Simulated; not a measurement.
Timings for BNHO: PBE, CCSDT(Q) and more

BNHO has 4 atoms, and is taken here with a charge of +1 and with spin multiplicity 3, which need not be its ground state. A run at the CCSDT(Q)/cc-pVDZ level (47 basis functions) finished in 1.7 min, on 1 thread of an Arm Neoverse V1. Every run below took under five minutes.

Neighbour distances: B–O 1.30 Å, B–N 1.46 Å, N–H 1.02 Å. Single points, computed with an electronic-structure code. Hardware for each run: 1 thread of an Arm Neoverse V1.

Method    Basis                   Energy (hartree)  Correlation energy (hartree)  Wall time  Notes
PBE       cc-pVDZ (47 functions)  −154.78702        –                             1.0 s      unrestricted
B97M-V    cc-pVDZ (47 functions)  −154.93811        –                             3.9 s      unrestricted
r²SCAN    cc-pVDZ (47 functions)  −154.88202        –                             2.6 s      unrestricted; also forces
HF        cc-pVDZ (47 functions)  −154.17560        –                             0.87 s     unrestricted
B3LYP     cc-pVDZ (47 functions)  −154.95875        –                             1.4 s      unrestricted
HSE06     cc-pVDZ (47 functions)  −154.77030        –                             1.7 s      unrestricted
ωB97M-V   cc-pVDZ (47 functions)  −154.90487        –                             7.5 s      unrestricted; also forces
B2PLYP    cc-pVDZ (47 functions)  −154.81609        –                             3.9 s      3 frozen orbitals; unrestricted
RPA@PBE   cc-pVDZ (47 functions)  −154.73336        −0.62974                      2.0 s      3 frozen orbitals; unrestricted
CCSD(T)   cc-pVDZ (47 functions)  −154.56955        −0.43880                      20 s       3 frozen orbitals; restricted open-shell; also forces
CCSDT     STO-3G (16 functions)   −152.38531        −0.15761                      4.1 s      3 frozen orbitals; unrestricted; also forces
CCSDT(Q)  cc-pVDZ (47 functions)  −154.57267        −0.44191                      1.7 min    3 frozen orbitals; restricted open-shell

No ratio to PBE/cc-pVDZ is drawn for the higher levels, because of different settings or searches for a lower state. ⟨S²⟩ of the unrestricted determinant reaches 2.93, against 2.00 for a pure spin state. CCSDT(Q)/cc-pVDZ lies 3.12 millihartree below CCSD(T)/cc-pVDZ. The T1 diagnostic reaches 0.098, so coupled cluster is less dependable here than usual.

The CCSDT(Q)/cc-pVDZ run was launched with:
    dft run in.yaml --threads 1 --pin off --events-out ev --progress --plain --max-ram 2393MiB

Each time is the wall time of a single run on a host shared with other jobs, which makes it rough. The program was a development build of December 2026, and later builds may differ in speed. Unless noted, its times include a search for a lower state from other starts. The results hold for the settings shown, and need not be converged.
